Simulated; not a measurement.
The cost of calculations on CaHCl

The system is a crystal of composition CaHCl. A run at the r²SCAN level (6 atoms, 6×6×4 k mesh) needed 6.3 s, on 1 thread of an Arm Neoverse V2.

Starting cell: 6 atoms, space group P6_3/mmc, edges of 3.943, 3.943 and 7.822 Å, angles of 90°, 90° and 120°, 17.55 Å³ per atom. Relaxation of cell and atoms, run with an electronic-structure code. Settings: plane waves to 420 eV with PAW; a 4×4×2 k mesh; no spin polarisation. PBE took 4.5 s on 1 thread of an Arm Neoverse V2. Result: relaxed volume 17.45 Å³/atom, gap 3.72 eV.

Another cell: 6 atoms, space group P6_3/mmc, edges of 3.845, 3.845 and 8.170 Å, angles of 90°, 90° and 120°, 17.44 Å³ per atom. Single point with forces and stress, run with an electronic-structure code. Settings: plane waves to 500 eV with PAW; a 6×6×4 k mesh; no spin polarisation. r²SCAN took 6.3 s on 1 thread of an Arm Neoverse V2. Result: gap 4.25 eV, pressure −0.9 GPa.

The r²SCAN run was launched with:
    dft run input.yaml --threads 1 --pin off --max-ram 2560MiB --backend cpu --events-out ev --progress --plain --runs-dir out

Times are wall-clock times, each measured once on a shared host, where other jobs can slow it. The program was a development build of December 2026, and later builds may differ in speed. Gaps are read on the k mesh, which can miss the band edges. The results hold for the settings shown, and need not be converged.
